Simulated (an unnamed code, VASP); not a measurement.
# K3P at 7 levels of theory: results, times and hardware

The system is a crystal of composition K3P. A run at the G₀W₀@PBE level (4 atoms, 4×4×4 k mesh) took 2.6 min in the unnamed code, on 2 threads of an Arm Neoverse V1.

Cell: 4 atoms, space group Fm-3m, edges of 5.580 Å, angles of 60°, 30.71 Å³ per atom. Single points, run with the unnamed code. Settings: no spin polarisation.

| Method | Basis | k mesh | Gap (eV) | Pressure (GPa) | Wall time | Hardware | Notes |
| --- | --- | --- | --- | --- | --- | --- | --- |
| PBE | PAW, 420 eV | 4×4×4 | 0.94 | 0.8 | 1.1 s | 4 threads, Arm Neoverse N1 | also forces, stress and fields on a grid |
| r²SCAN | PAW, 500 eV | 6×6×6 | 1.46 | 0.0 | 6.0 s | 2 threads, Arm Neoverse V1 | also forces, stress, bands on a path and fields on a grid |
| HF | PAW, 420 eV | 4×4×4 | 6.92 | 2.2 | 68 s | 2 threads, Arm Neoverse V1 | also forces, stress and bands on a path |
| HSE06 | PAW, 420 eV | 4×4×4 | 1.61 | 0.3 | 60 s | 2 threads, Arm Neoverse V1 | also forces, stress and bands on a path |
| PBE0 | PAW, 420 eV | 4×4×4 | 2.25 | 0.2 | 58 s | 2 threads, Arm Neoverse V1 | also forces, stress, bands on a path and fields on a grid |
| G₀W₀@PBE | PAW, 420 eV | 4×4×4 | 1.67 | – | 2.6 min | 2 threads, Arm Neoverse V1 | 366 empty bands; screening to 120 eV; contour deformation |

At the same numerical settings on the same kind of machine, HSE06 took about 0.87 times as long as HF. A ratio under one can come from fewer iterations or a quieter host. No ratio to HF is drawn for PBE0 or G₀W₀@PBE, since the runs differ in settings. The gap is 0.67 eV wider with HSE06 than with PBE. The 1.67 eV of G₀W₀@PBE is a quasiparticle gap; its starting point has 0.94 eV.

The cell is the same as above. Single points, computed with VASP 6.6.1. Settings: no spin polarisation. Hardware for each run: 1 MPI rank on an Intel Xeon Platinum 8375C (Ice Lake).

| Method | Basis | k mesh | Gap (eV) | Pressure (GPa) | Notes |
| --- | --- | --- | --- | --- | --- |
| PBE | PAW (K_sv, P), 500 eV | 4×4×4 | 0.94 | 0.8 | also fields on a grid |
| r²SCAN | PAW (K_sv, P), 550 eV | 6×6×6 | 1.46 | 0.0 | also fields on a grid |
| HSE06 | PAW (K_sv, P), 400 eV | 4×4×4 | 1.61 | 0.3 |  |

The starting cell is the same as above. Relaxation of cell and atoms, computed with the unnamed code. Settings: plane waves to 420 eV with PAW; a 4×4×4 k mesh; no spin polarisation. HSE06 took 71 s on 2 threads of an Arm Neoverse V1. Result: relaxed volume 31.22 Å³/atom, gap 1.54 eV.

Starting cell: 4 atoms, space group Fm-3m, edges of 5.664 Å, angles of 60°, 32.13 Å³ per atom. Relaxations of cell and atoms, computed with the unnamed code. Settings: a 6×6×6 k mesh; no spin polarisation. Hardware for each run: 2 threads of an Arm Neoverse V1.

| Method | Basis | Relaxed volume (Å³/atom) | Gap (eV) | Wall time | Notes |
| --- | --- | --- | --- | --- | --- |
| PBEsol | PAW, 420 eV | 30.26 | 0.92 | 7.1 s | also fields on a grid |
| r²SCAN | PAW, 500 eV | 30.71 | 1.46 | 14 s |  |

No cost ratio is given, since the runs differ in settings.

The G₀W₀@PBE run was launched with `dft run input.yaml --threads 2 --pin off --max-ram 2211MiB --backend cpu --events-out ev --progress --plain --runs-dir out`.

Each time is the wall time of a single run on a shared host, where other jobs can slow it. The times of the unnamed code are those of a development build of December 2026. Gaps are read on the k mesh, which can miss the band edges. The results hold for the settings shown, and need not be converged.
